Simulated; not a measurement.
# How long does CCSD(T) take for CH4F2O2Si?

CH4F2O2Si (SMILES OC(F)[SiH](O)F) has 10 atoms, and is taken here as neutral and with spin multiplicity 1. A run at the CCSD(T)/def2-TZVPP level (253 basis functions) needed 4.1 min, on 4 threads of an Arm Neoverse V1. Every run below took under five minutes.

Neighbour distances include: Si–F 1.60 Å, Si–O 1.63 Å, Si–C 1.90 Å, C–F 1.39 Å. Single points, run with an electronic-structure code. Hardware for each run: 4 threads of an Arm Neoverse V1.

| Method | Basis | Energy (hartree) | Correlation energy (hartree) | HOMO–LUMO gap (eV) | Dipole (D) | Wall time | Notes |
| --- | --- | --- | --- | --- | --- | --- | --- |
| PBE-D4 | def2-TZVPP (253 functions) | −679.89813 | – | 6.03 | 1.63 | 2.5 s | also forces |
| r²SCAN-D4 | def2-TZVPP (253 functions) | −680.23964 | – | 6.87 | 1.68 | 4.9 s | also forces |
| B3LYP-D4 | def2-TZVPP (253 functions) | −680.47363 | – | 7.95 | 1.68 | 4.7 s | also forces |
| PBE0-D4 | def2-TZVPP (253 functions) | −679.92633 | – | 8.48 | – | 3.0 s |  |
| ωB97X-V | def2-TZVPP (253 functions) | −680.26506 | – | 12.91 | – | 8.0 s |  |
| B2PLYP | def2-TZVPP (253 functions) | −680.08767 | – | – | – | 5.5 s | 10 frozen orbitals |
| MP2 | def2-QZVPP (475 functions) | −679.43431 | −1.36963 | – | – | 22 s | 10 frozen orbitals |
| CCSD(T) | def2-TZVPP (253 functions) | −679.36085 | −1.32371 | – | – | 4.1 min | 10 frozen orbitals |

On like hardware and at like settings, r²SCAN-D4/def2-TZVPP took about 1.9 times as long as PBE-D4/def2-TZVPP, and B3LYP-D4/def2-TZVPP about 1.9 times. No ratio to PBE-D4/def2-TZVPP is drawn for the other higher levels, since the runs differ in settings.

The CCSD(T)/def2-TZVPP run was launched with `dft run in.yaml --threads 4 --pin off --events-out ev --progress --plain --max-ram 10444MiB`.

Each time is the wall time of a single run on a host shared with other jobs, which makes it rough. The program was a development build of December 2026, and later builds may differ in speed. Unless noted, its times include a search for a lower state from other starts. Results belong to these settings; their convergence is not shown here.
